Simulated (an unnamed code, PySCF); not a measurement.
# C6H8OS at 4 levels of theory: results, times and hardware

C6H8OS (SMILES CSCc1ccoc1) has 16 atoms, and is taken here as neutral and with spin multiplicity 1. A run at the CCSD(T)/def2-SVP level (156 basis functions) took 43 s in the unnamed code, on 4 threads of an Arm Neoverse V1.

Neighbour distances: C–S 1.80 to 1.82 Å, C–O 1.35 Å, C–C 1.36 to 1.49 Å, C–H 1.09 to 1.10 Å. Single points, computed with the unnamed code. Each run used 4 threads of an Arm Neoverse V1.
- MP2 (def2-TZVPP, 371 functions; 12 frozen orbitals): 13 s; energy −705.73983 hartree, correlation energy −1.38858 hartree
- CCSD(T) (def2-SVP, 156 functions; 12 frozen orbitals): 43 s; energy −705.09311 hartree, correlation energy −1.22690 hartree

No ratio is drawn from the two times, since the runs differ in settings.

Another geometry was used too. Neighbour distances: C–S 1.82 to 1.84 Å, C–O 1.34 Å, C–C 1.36 to 1.48 Å, C–H 1.07 to 1.09 Å. NMR calculation, run with PySCF 2.14.0 (with in-house routines). Settings: pcSseg-1 (183 functions); density fitting; continuum solvent, acetonitrile; ωB97X-D. Result: mean C shielding 86.2 ppm, mean H shielding 27.20 ppm, HOMO–LUMO gap 10.26 eV.

Another geometry was used too. Neighbour distances: C–S 1.81 to 1.84 Å, C–O 1.34 Å, C–C 1.36 to 1.48 Å, C–H 1.07 to 1.09 Å. Single point, computed with the unnamed code. Settings: def2-SVP (156 functions); no search from other starts. r²SCAN-D4 took 2.2 s on 4 threads of an Arm Neoverse V1. Result: energy −706.28376 hartree.

The CCSD(T)/def2-SVP run was launched with `dft run input.yaml --threads 4 --pin off --max-ram 7830MiB --events-out events.jsonl --progress --plain --runs-dir runs`.

Each time is the wall time of a single run on a host shared with other jobs, which makes it rough. The times of the unnamed code are those of a development build of December 2026. Unless noted, its times include a search for a lower state from other starts. Results belong to these settings; their convergence is not shown here.
